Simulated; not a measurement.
# C2H9AlOSi: results and run times by method

C2H9AlOSi (SMILES C[O][Al]([CH3])[SiH3]) has 14 atoms, and is taken here as neutral and with spin multiplicity 1. A run at the CCSD(T)/def2-TZVPP level (303 basis functions) took 7.6 min, on 4 threads of an Intel Xeon Platinum 8259CL (Cascade Lake). Every run below took under ten minutes.

Neighbour distances include: Al–Si 2.46 Å, Al–O 1.69 Å, Al–C 1.94 Å, C–O 1.40 Å. Single points, computed with an electronic-structure code. Hardware for each run: 4 threads of an Intel Xeon Platinum 8259CL (Cascade Lake).

| Method | Basis | Energy (hartree) | Correlation energy (hartree) | HOMO–LUMO gap (eV) | Dipole (D) | Wall time | Notes |
| --- | --- | --- | --- | --- | --- | --- | --- |
| LDA | def2-TZVPP (303 functions) | −685.35000 | – | 4.17 | – | 1.8 s |  |
| revPBE-D4 | def2-TZVPP (303 functions) | −688.75790 | – | 4.29 | – | 2.7 s |  |
| B97M-V | def2-TZVPP (303 functions) | −688.74361 | – | 4.62 | – | 9.5 s |  |
| r²SCAN-D4 | def2-TZVPP (303 functions) | −688.75551 | – | 4.72 | 0.41 | 5.5 s | also forces |
| HSE06-D4 | def2-TZVPP (303 functions) | −688.46165 | – | 5.40 | – | 4.4 s |  |
| LC-ωPBE | def2-TZVPP (303 functions) | −688.63178 | – | 10.77 | – | 3.5 s |  |
| PBE0-D4 | def2-TZVPP (303 functions) | −688.48383 | – | 6.16 | – | 3.9 s |  |
| PBE-QIDH | def2-TZVPP (303 functions) | −688.28136 | – | – | – | 7.5 s | 13 frozen orbitals |
| MP2 | def2-QZVPP (581 functions) | −687.69406 | −0.85360 | – | – | 30 s | 13 frozen orbitals |
| RPA@PBE | def2-TZVPP (303 functions) | −688.13776 | −1.38443 | – | – | 8.0 s | 13 frozen orbitals |
| CCSD(T) | def2-TZVPP (303 functions) | −687.70534 | −0.88863 | – | – | 7.6 min | 13 frozen orbitals |

At the same numerical settings on the same kind of machine, PBE-QIDH/def2-TZVPP took about 4.3 times as long as LDA/def2-TZVPP, RPA@PBE/def2-TZVPP about 4.6 times and CCSD(T)/def2-TZVPP about 260 times. No ratio to LDA/def2-TZVPP is drawn for r²SCAN-D4/def2-TZVPP or MP2/def2-QZVPP, since the runs differ in settings.

The CCSD(T)/def2-TZVPP run was launched with `dft run in.yaml --threads 4 --pin off --events-out ev --progress --plain --max-ram 10444MiB`.

Times are wall-clock times, each measured once on a shared host, where other jobs can slow it. The times of the program are those of a development build of December 2026. Unless noted, its times include a search for a lower state from other starts. Results belong to these settings; their convergence is not shown here.
